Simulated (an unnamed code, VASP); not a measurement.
# What PBE and HSE06 cost for LaN

The system is a crystal of composition LaN. A run at the HSE06 level (2 atoms, 6×6×6 k mesh) needed 1.7 min in the unnamed code, on 2 threads of an Arm Neoverse N1.

Cell: 2 atoms, space group Fm-3m, edges of 3.752 Å, angles of 60°, 18.67 Å³ per atom. Single points with forces, stress and bands on a path, run with the unnamed code. Settings: no spin polarisation. Hardware for each run: 2 threads of an Arm Neoverse N1.

| Method | Basis | k mesh | Gap (eV) | Pressure (GPa) | Wall time |
| --- | --- | --- | --- | --- | --- |
| PBE | PAW, 420 eV | 8×8×8 | none | 0.3 | 1.9 s |
| r²SCAN | PAW, 500 eV | 8×8×8 | 0.20 | 0.0 | 3.5 s |
| HSE06 | PAW, 420 eV | 6×6×6 | 0.79 | −1.3 | 1.7 min |
| PBE0 | PAW, 420 eV | 6×6×6 | 1.47 | −1.2 | 1.7 min |

No ratio to PBE is drawn for r²SCAN, HSE06 or PBE0, since the runs differ in settings.

The starting cell is the same as above. Relaxation of cell and atoms, run with VASP 6.6.1. Settings: plane waves to 600 eV with PAW (La, N); a 6×6×6 k mesh; no spin polarisation; HSE06 with 4 MPI ranks on an Intel Xeon Platinum 8375C (Ice Lake). Result: relaxed volume 18.45 Å³/atom, gap 0.74 eV.

Starting cell: 2 atoms, space group Fm-3m, edges of 3.754 Å, angles of 60°, 18.71 Å³ per atom. Relaxations of cell and atoms, computed with the unnamed code. Settings: an 8×8×8 k mesh; no spin polarisation. Each one ran with 2 threads of an Arm Neoverse N1.

| Method | Basis | Relaxed volume (Å³/atom) | Gap (eV) | Wall time |
| --- | --- | --- | --- | --- |
| PBEsol | PAW, 420 eV | 18.10 | 0.12 | 7.7 s |
| r²SCAN | PAW, 500 eV | 18.67 | 0.20 | 9.4 s |

The HSE06 (unnamed code) run was launched with `dft run input.yaml --threads 2 --pin off --max-ram 2211MiB --backend cpu --events-out ev --progress --plain --runs-dir out`.

Times are wall-clock times, each measured once on a host shared with other jobs, which makes it rough. The unnamed code was a development build of December 2026, and later builds may differ in speed. Gaps are read on the k mesh, which can miss the band edges. The results hold for the settings shown, and need not be converged.
